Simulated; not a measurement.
# The cost of calculations on Si2H3O

Si2H3O has 6 atoms, and is taken here with a charge of +1 and with spin multiplicity 1. A run at the CCSD(T)/def2-TZVPP level (157 basis functions) needed 11 s, on 2 threads of an Intel Xeon Platinum 8259CL (Cascade Lake). Every run below took under a minute.

Neighbour distances: Si–Si 2.18 Å, Si–O 1.58 Å, Si–H 1.66 to 1.76 Å, O–H 0.96 Å. Single points, computed with an electronic-structure code. Settings: def2-TZVPP (157 functions). Each one ran with 2 threads of an Intel Xeon Platinum 8259CL (Cascade Lake).

| Method | Energy (hartree) | Correlation energy (hartree) | HOMO–LUMO gap (eV) | Wall time | Notes |
| --- | --- | --- | --- | --- | --- |
| PBE-D4 | −655.38698 | – | – | 1.4 s |  |
| r²SCAN-D4 | −655.66330 | – | – | 2.8 s |  |
| B3LYP-D4 | −655.80029 | – | – | 2.0 s |  |
| PBE0-D4 | −655.43167 | – | 5.68 | 1.9 s |  |
| ωB97M-V | −655.69098 | – | – | 5.5 s |  |
| CCSD(T) | −654.72781 | −0.50628 | – | 11 s | 11 frozen orbitals |

On like hardware and at like settings, r²SCAN-D4 took about 1.9 times as long as PBE-D4, ωB97M-V about 3.8 times and CCSD(T) about 7.6 times.

The CCSD(T) run was launched with `dft run in.yaml --threads 2 --pin off --events-out ev --progress --plain --max-ram 4352MiB`.

Each time is the wall time of a single run on a host shared with other jobs, which makes it rough. The times of the program are those of a development build of December 2026. Unless noted, its times include a search for a lower state from other starts. Results belong to these settings; their convergence is not shown here.
